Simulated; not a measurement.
# CHBF2: results and run times by method

CHBF2 has 5 atoms, and is taken here as neutral and with spin multiplicity 1. A run at the r²SCAN-D4/def2-SVP level (61 basis functions) finished in 2.0 s, on 1 thread of an Intel Xeon at 2.5 GHz (Skylake/Cascade Lake). Every run below took under ten seconds.

Neighbour distances: B–F 1.30 Å, B–C 1.37 Å, F–H 0.94 Å. No bond of normal length joins CBF and HF, which come within 1.90 Å. Single points, computed with an electronic-structure code. Each one ran with 1 thread of an Intel Xeon at 2.5 GHz (Skylake/Cascade Lake).

| Method | Basis | Energy (hartree) | Wall time | Notes |
| --- | --- | --- | --- | --- |
| r²SCAN-D4 | def2-SVP (61 functions) | −262.66694 | 2.0 s | no search from other starts |
| HF | STO-3G (21 functions) | −258.13774 | 0.35 s |  |

No ratio is drawn from the two times, since the runs differ in settings.

The r²SCAN-D4/def2-SVP run was launched with `dft run input.yaml --threads 1 --pin off --max-ram 2610MiB --events-out events.jsonl --progress --plain --runs-dir runs`.

Times are wall-clock times, each measured once on a host shared with other jobs, which makes it rough. The times of the program are those of a development build of December 2026. Unless noted, its times include a search for a lower state from other starts. Results belong to these settings; their convergence is not shown here.
